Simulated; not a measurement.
# Hg3Se3: results and run times by method

Hg3Se3 has 6 atoms, and is taken here with a charge of +1 and with spin multiplicity 2. A run at the PBE0-D4/def2-TZVP level (273 basis functions) needed 1.7 min, on 4 threads of an Arm Neoverse V1. Every run below took under five minutes.

Neighbour distances: Hg–Se 2.54 Å. Single points, computed with an electronic-structure code. Settings: def2-TZVP (273 functions); unrestricted; no search from other starts; core potential. Each one ran with 4 threads of an Arm Neoverse V1.

| Method | Energy (hartree) | Wall time | Notes |
| --- | --- | --- | --- |
| PBE-D4 | −7664.07180 | 15 s | started from an earlier run |
| PBE0-D4 | −7664.16268 | 1.7 min |  |
| r²SCAN0-D4 | −7664.98563 | 62 s | started from an earlier run |

No ratio to PBE-D4 is drawn for PBE0-D4 or r²SCAN0-D4, because of different settings or a start from an earlier run.

The PBE0-D4 run was launched with `dft run in.yaml --threads 4 --pin off --events-out ev --progress --plain --max-ram 4787MiB`.

Times are wall-clock times, each measured once on a shared host, where other jobs can slow it. The times of the program are those of a development build of December 2026. Results belong to these settings; their convergence is not shown here.
